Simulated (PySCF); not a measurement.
# What M06-L and PBE0 cost for C3H6BeS

C3H6BeS has 11 atoms, and is taken here with a charge of +2 and with spin multiplicity 1. A run at the PBE0-D3(BJ)/def2-TZVP level (185 basis functions) finished in 6.2 s in PySCF, on 1 thread of an Arm Neoverse V2. Every run below took under a minute.

Neighbour distances include: C–S 1.69 Å, Be–S 1.95 Å, C–C 1.46 to 1.50 Å, C–H 1.10 to 1.17 Å. Single points, computed with PySCF 2.14.0 (with in-house routines). Settings: def2-TZVP (185 functions); density fitting. Hardware for each run: 1 thread of an Arm Neoverse V2.
- M06-L: 25 s; energy −530.14386 hartree, HOMO–LUMO gap 4.53 eV
- HF: 2.0 s; energy −528.59072 hartree, HOMO–LUMO gap 11.24 eV
- B97-2: 5.9 s; energy −530.14380 hartree, HOMO–LUMO gap 5.58 eV
- BHandHLYP: 6.2 s; energy −530.06576 hartree, HOMO–LUMO gap 7.40 eV
- PBE0-D3(BJ): 6.2 s; energy −529.84801 hartree, HOMO–LUMO gap 5.77 eV

No ratio to M06-L is drawn for B97-2, BHandHLYP or PBE0-D3(BJ), since the runs differ in settings.

Each time is the wall time of a single run on a host shared with other jobs, which makes it rough. Results belong to these settings; their convergence is not shown here.
